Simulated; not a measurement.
# What r²SCAN and CCSD(T) cost for C4H3ClO2

C4H3ClO2 (SMILES Oc1ccoc1Cl) has 10 atoms, and is taken here as neutral and with spin multiplicity 1. A run at the CCSD(T)/def2-SVP level (117 basis functions) took 24 s, on 2 threads of an Arm Neoverse V2.

Neighbour distances include: C–Cl 1.71 Å, C–O 1.36 to 1.37 Å, C–C 1.38 to 1.44 Å, O–H 0.97 Å. Single points, run with an electronic-structure code. Hardware for each run: 2 threads of an Arm Neoverse V2.
- MP2 (def2-TZVPP, 270 functions; 11 frozen orbitals): 12 s; energy −763.80369 hartree, correlation energy −1.28625 hartree
- CCSD(T) (def2-SVP, 117 functions; 11 frozen orbitals): 24 s; energy −763.09463 hartree, correlation energy −1.09112 hartree

No ratio is drawn from the two times, since the runs differ in settings.

Another geometry was used too. Neighbour distances include: C–Cl 1.70 Å, C–O 1.34 to 1.35 Å, C–C 1.36 to 1.42 Å, O–H 0.96 Å. Single point, run with an electronic-structure code. Settings: def2-SVP (117 functions); no search from other starts. r²SCAN-D4 took 2.5 s on 2 threads of an Arm Neoverse V2. Result: energy −764.27413 hartree, HOMO–LUMO gap 4.60 eV.

The CCSD(T)/def2-SVP run was launched with `dft run input.yaml --threads 2 --pin off --max-ram 5220MiB --events-out events.jsonl --progress --plain --runs-dir runs`.

Times are wall-clock times, each measured once on a shared host, where other jobs can slow it. The times of the program are those of a development build of December 2026. Unless noted, its times include a search for a lower state from other starts. Results belong to these settings; their convergence is not shown here.
